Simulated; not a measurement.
# Timings for Mo24PS47: PBE, HSE06 and more

The system is a supercell of composition Mo24PS47. A run at the HSE06 level (72 atoms, 1×1×1 shifted k mesh) took 66 s, on one NVIDIA H100 GPU and 4 threads of an AMD EPYC 7R13 (Zen 3), building on an earlier run.

Cell: 72 atoms, edges of 10.816, 10.816 and 12.083 Å, angles of 90°, 90° and 120°, 17.00 Å³ per atom. Single points with forces, run with an electronic-structure code. Settings: spin-polarised; total moment held. Hardware for each run: one NVIDIA H100 GPU and 4 threads of an AMD EPYC 7R13 (Zen 3).

| Method | Basis | k mesh | Gap (eV) | Largest force (eV/Å) | Net moment (μB) | Wall time | Notes |
| --- | --- | --- | --- | --- | --- | --- | --- |
| PBE | PAW (an earlier set), 420 eV | 2×2×2 shifted | none | 0.144 | 1.00 | 23 s | started from an earlier run; also populations, field gradients and analysis of states |
| r²SCAN | PAW (an earlier set), 500 eV | 1×1×1 shifted | 0.14 | 0.350 | 1.00 | 13 s |  |
| HSE06 | PAW (an earlier set), 420 eV | 1×1×1 shifted | – | 0.819 | – | 66 s | started from an earlier run; also populations, field gradients and analysis of states |

No ratio to PBE is drawn for r²SCAN or HSE06, since the runs differ in settings. At one k point in this cell, the results of HSE06 may be off.

Times are wall-clock times, each measured once on a host shared with other jobs, which makes it rough. Other jobs may have used the GPU too. The times of the program are those of a development build of December 2026. With spin, its times can include a search for a lower state. Gaps lie between the cell's highest filled and lowest empty level on the k mesh. The results hold for the settings shown, and need not be converged.
